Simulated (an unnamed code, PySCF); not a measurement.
# How long does CCSD(T) take for C5H2ClF3S?

C5H2ClF3S (SMILES FC(F)(F)c1cscc1Cl) has 12 atoms, and is taken here as neutral and with spin multiplicity 1. A run at the CCSD(T)/def2-SVP level (158 basis functions) took 2.2 min in the unnamed code, on 2 threads of an Arm Neoverse V2.

Neighbour distances include: C–Cl 1.73 Å, C–S 1.72 to 1.73 Å, C–F 1.34 to 1.35 Å, C–C 1.37 to 1.50 Å. Single points, run with the unnamed code. Hardware for each run: 2 threads of an Arm Neoverse V2.
- MP2 (def2-TZVPP, 360 functions; 18 frozen orbitals): 32 s; energy −1347.94986 hartree, correlation energy −1.88506 hartree
- CCSD(T) (def2-SVP, 158 functions; 18 frozen orbitals): 2.2 min; energy −1346.73020 hartree, correlation energy −1.55203 hartree

No cost ratio is given, since the runs differ in settings.

Another geometry was used too. Neighbour distances include: C–Cl 1.71 Å, C–S 1.71 Å, C–F 1.34 Å, C–C 1.36 to 1.49 Å. NMR calculation, run with PySCF 2.14.0 (with in-house routines). Settings: pcSseg-1 (194 functions); density fitting; continuum solvent, acetonitrile; ωB97X-D. Result: mean C shielding 51.0 ppm, mean H shielding 23.90 ppm, HOMO–LUMO gap 9.80 eV.

Neighbour distances include: C–Cl 1.71 Å, C–S 1.71 Å, C–F 1.34 Å, C–C 1.36 to 1.49 Å. Single point, run with the unnamed code. Settings: def2-SVP (158 functions); no search from other starts. r²SCAN-D4 took 3.9 s on 2 threads of an Arm Neoverse V2. Result: energy −1348.73364 hartree, HOMO–LUMO gap 4.61 eV.

The CCSD(T)/def2-SVP run was launched with `dft run input.yaml --threads 2 --pin off --max-ram 5220MiB --events-out events.jsonl --progress --plain --runs-dir runs`.

Times are wall-clock times, each measured once on a shared host, where other jobs can slow it. The times of the unnamed code are those of a development build of December 2026. Unless noted, its times include a search for a lower state from other starts. Results belong to these settings; their convergence is not shown here.
